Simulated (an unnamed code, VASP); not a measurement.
# LiGaH4: results and run times by method

The system is a crystal of composition LiGaH4. A relaxation of cell and atoms at the r²SCAN+rVV10 level (6 atoms, 6×8×6 k mesh) finished in 30 min in VASP, with 1 MPI rank on an AMD EPYC (Zen 5).

Starting cell: 6 atoms, space group Cmmm, edges of 4.313, 2.823 and 4.316 Å, angles of 90°, 93.9° and 90°, 8.74 Å³ per atom. Relaxation of cell and atoms, computed with VASP 6.6.1. Settings: plane waves to 830 eV with PAW (Ga_d, H, Li_sv); a 6×8×6 k mesh; no spin polarisation. r²SCAN+rVV10 took 30 min with 1 MPI rank on an AMD EPYC (Zen 5). Result: relaxed volume 8.69 Å³/atom, gap 0.96 eV.

The time of r²SCAN+rVV10 includes a first relaxation with PBE, which took 13 min.

Starting cell: 6 atoms, space group P1, edges of 4.311, 2.834 and 4.307 Å, angles of 90.3°, 93.8° and 90.2°, 8.75 Å³ per atom. Relaxation of cell and atoms, computed with the unnamed code. Settings: plane waves to 420 eV with PAW; a 4×6×4 k mesh; no spin polarisation; PBEsol. Result: relaxed volume 12.23 Å³/atom, gap 3.96 eV.

Each step of the r²SCAN+rVV10 run was launched with `mpirun -np 1 vasp_std > vasp.out`.

Times are wall-clock times, each measured once on a shared host, where other jobs can slow it. Gaps are read on the k mesh, which can miss the band edges. Results belong to these settings; their convergence is not shown here.
